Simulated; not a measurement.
# How long does r²SCAN take for C4H7BOSi?

C4H7BOSi (SMILES OC1=CC([SiH3])=CB1) has 14 atoms, and is taken here as neutral and with spin multiplicity 1. A run at the r²SCAN-D4/def2-SVP level (137 basis functions) took 1.9 s, on 2 threads of an Intel Xeon 6975P-C (Granite Rapids). Every run below took under ten seconds.

Neighbour distances include: Si–C 1.88 Å, C–O 1.36 Å, C–C 1.34 to 1.49 Å, B–C 1.55 to 1.60 Å. Single points, computed with an electronic-structure code. Hardware for each run: 2 threads of an Intel Xeon 6975P-C (Granite Rapids).
- r²SCAN-D4 (def2-SVP, 137 functions; no search from other starts): 1.9 s; energy −545.67060 hartree, HOMO–LUMO gap 1.39 eV
- HF (STO-3G, 46 functions): 0.28 s; energy −537.44352 hartree

No cost ratio is given, since the runs differ in settings.

The r²SCAN-D4/def2-SVP run was launched with `dft run input.yaml --threads 2 --pin off --max-ram 5220MiB --events-out events.jsonl --progress --plain --runs-dir runs`.

Times are wall-clock times, each measured once on a host shared with other jobs, which makes it rough. The times of the program are those of a development build of December 2026. Unless noted, its times include a search for a lower state from other starts. The results hold for the settings shown, and need not be converged.
